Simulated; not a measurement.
CH6LiSi2 at 2 levels of theory: results, times and hardware

CH6LiSi2 (SMILES [Li][Si+](C)[SiH3]) has 10 atoms, and is taken here with a charge of +1 and with spin multiplicity 1. A run at the r²SCAN-D4/def2-SVP level (89 basis functions) finished in 1.8 s, on 2 threads of an Arm Neoverse V1. Every run below took under ten seconds.

Neighbour distances include: Si–Si 2.38 Å, Si–C 1.92 Å, Li–Si 2.62 Å, Si–H 1.47 Å. Single points, computed with an electronic-structure code. Hardware for each run: 2 threads of an Arm Neoverse V1.

Method     Basis                    Energy (hartree)  Wall time  Notes
r²SCAN-D4  def2-SVP (89 functions)  −627.65820        1.8 s      no search from other starts
HF         STO-3G (34 functions)    −619.31861        0.12 s

No cost ratio is given, since the runs differ in settings.

The r²SCAN-D4/def2-SVP run was launched with:
    dft run input.yaml --threads 2 --pin off --max-ram 4350MiB --events-out events.jsonl --progress --plain --runs-dir runs

Times are wall-clock times, each measured once on a host shared with other jobs, which makes it rough. The program was a development build of December 2026, and later builds may differ in speed. Unless noted, its times include a search for a lower state from other starts. The results hold for the settings shown, and need not be converged.
